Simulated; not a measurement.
# GaBH2OF: results and run times by method

GaBH2OF (SMILES F[B+][O][GaH2]) has 6 atoms, and is taken here with a charge of +1 and with spin multiplicity 3, which need not be its ground state. A run at the PBE0/def2-TZVPD level (189 basis functions) finished in 20 s, on 1 thread of an Intel Xeon Platinum 8259CL (Cascade Lake). Every run below took under a minute.

Neighbour distances: Ga–O 2.01 Å, B–F 1.25 Å, B–O 1.23 Å, Ga–H 1.54 Å. Single point, run with an electronic-structure code. Settings: def2-TZVPD (189 functions); unrestricted. PBE0 took 20 s on 1 thread of an Intel Xeon Platinum 8259CL (Cascade Lake). Result: energy −2125.20716 hartree.

Another geometry was used too. Neighbour distances: Ga–O 2.07 Å, B–F 1.24 Å, B–O 1.21 Å, Ga–H 1.55 Å. Single point, run with an electronic-structure code. Settings: def2-SVP (84 functions); unrestricted; no search from other starts. r²SCAN-D4 took 4.5 s on 1 thread of an Intel Xeon Platinum 8259CL (Cascade Lake). Result: energy −2125.08731 hartree.

The PBE0/def2-TZVPD run was launched with `dft run input.yaml --threads 1 --pin off --max-ram 2610MiB --events-out events.jsonl --progress --plain --runs-dir runs`.

Times are wall-clock times, each measured once on a shared host, where other jobs can slow it. The times of the program are those of a development build of December 2026. Unless noted, its times include a search for a lower state from other starts. Results belong to these settings; their convergence is not shown here.
